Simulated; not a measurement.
# The cost of calculations on C3H5BF2O

C3H5BF2O (SMILES CC1OC1B(F)F) has 12 atoms, and is taken here as neutral and with spin multiplicity 1. A run at the r²SCAN-D4/def2-SVP level (123 basis functions) needed 2.1 s, on 2 threads of an Intel Xeon at 2.7 GHz. Every run below took under ten seconds.

Neighbour distances include: C–O 1.38 to 1.42 Å, B–F 1.31 to 1.32 Å, C–C 1.49 to 1.51 Å, B–C 1.56 Å. Single points, computed with an electronic-structure code. Each run used 2 threads of an Intel Xeon at 2.7 GHz.

| Method | Basis | Energy (hartree) | Wall time | Notes |
| --- | --- | --- | --- | --- |
| r²SCAN-D4 | def2-SVP (123 functions) | −416.65123 | 2.1 s | no search from other starts |
| HF | STO-3G (40 functions) | −409.51978 | 0.45 s |  |

No ratio is drawn from the two times, since the runs differ in settings.

The r²SCAN-D4/def2-SVP run was launched with `dft run input.yaml --threads 2 --pin off --max-ram 4350MiB --events-out events.jsonl --progress --plain --runs-dir runs`.

Times are wall-clock times, each measured once on a shared host, where other jobs can slow it. The program was a development build of December 2026, and later builds may differ in speed. Unless noted, its times include a search for a lower state from other starts. Results belong to these settings; their convergence is not shown here.
